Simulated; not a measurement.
# Timings for C2H8BBrSi: MP2 and CCSD(T)

C2H8BBrSi has 13 atoms, and is taken here as neutral and with spin multiplicity 1. A run at the CCSD(T)/def2-SVP level (132 basis functions) needed 33 s, on 2 threads of an AMD EPYC 7R43 (Zen 3). Every run below took under a minute.

Neighbour distances include: Si–Br 2.34 Å, B–Br 2.49 Å, Si–C 1.87 Å, B–Si 1.96 Å. Single points, computed with an electronic-structure code. Each one ran with 2 threads of an AMD EPYC 7R43 (Zen 3).

| Method | Basis | Energy (hartree) | Correlation energy (hartree) | Wall time | Notes |
| --- | --- | --- | --- | --- | --- |
| MP2 | def2-TZVPP (295 functions) | −2967.37481 | −0.86369 | 14 s | 17 frozen orbitals |
| CCSD(T) | def2-SVP (132 functions) | −2966.76454 | −0.78809 | 33 s | 17 frozen orbitals |

No ratio is drawn from the two times, since the runs differ in settings.

The CCSD(T)/def2-SVP run was launched with `dft run input.yaml --threads 2 --pin off --max-ram 5220MiB --events-out events.jsonl --progress --plain --runs-dir runs`.

Times are wall-clock times, each measured once on a host shared with other jobs, which makes it rough. The times of the program are those of a development build of December 2026. Unless noted, its times include a search for a lower state from other starts. The results hold for the settings shown, and need not be converged.
